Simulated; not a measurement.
# What PBE0 and CCSD(T) cost for AlSi2H5F2

AlSi2H5F2 (SMILES [F][AlH-]1[F+][SiH2][SiH2]1) has 10 atoms, and is taken here as neutral and with spin multiplicity 1. A run at the CCSD(T)/def2-SVP level (107 basis functions) needed 7.8 s, on 1 thread of an AMD EPYC 9R45 (Zen 5). Every run below took under a minute.

Neighbour distances include: Si–Si 2.34 Å, Al–Si 2.49 Å, Si–F 1.75 Å, Al–F 1.67 to 1.97 Å. Single points, run with an electronic-structure code. Hardware for each run: 1 thread of an AMD EPYC 9R45 (Zen 5).
- PBE0 (def2-TZVPD, 254 functions; also forces): 10 s; energy −1023.80389 hartree, HOMO–LUMO gap 5.62 eV, dipole 3.42 D
- MP2 (def2-TZVPP, 258 functions; 17 frozen orbitals): 6.0 s; energy −1022.65344 hartree, correlation energy −0.82821 hartree
- CCSD(T) (def2-SVP, 107 functions; 17 frozen orbitals): 7.8 s; energy −1021.97791 hartree, correlation energy −0.69822 hartree

No ratio to PBE0/def2-TZVPD is drawn for MP2/def2-TZVPP or CCSD(T)/def2-SVP, since the runs differ in settings.

The CCSD(T)/def2-SVP run was launched with `dft run input.yaml --threads 1 --pin off --max-ram 2610MiB --events-out events.jsonl --progress --plain --runs-dir runs`.

Each time is the wall time of a single run on a host shared with other jobs, which makes it rough. The program was a development build of December 2026, and later builds may differ in speed. Unless noted, its times include a search for a lower state from other starts. The results hold for the settings shown, and need not be converged.
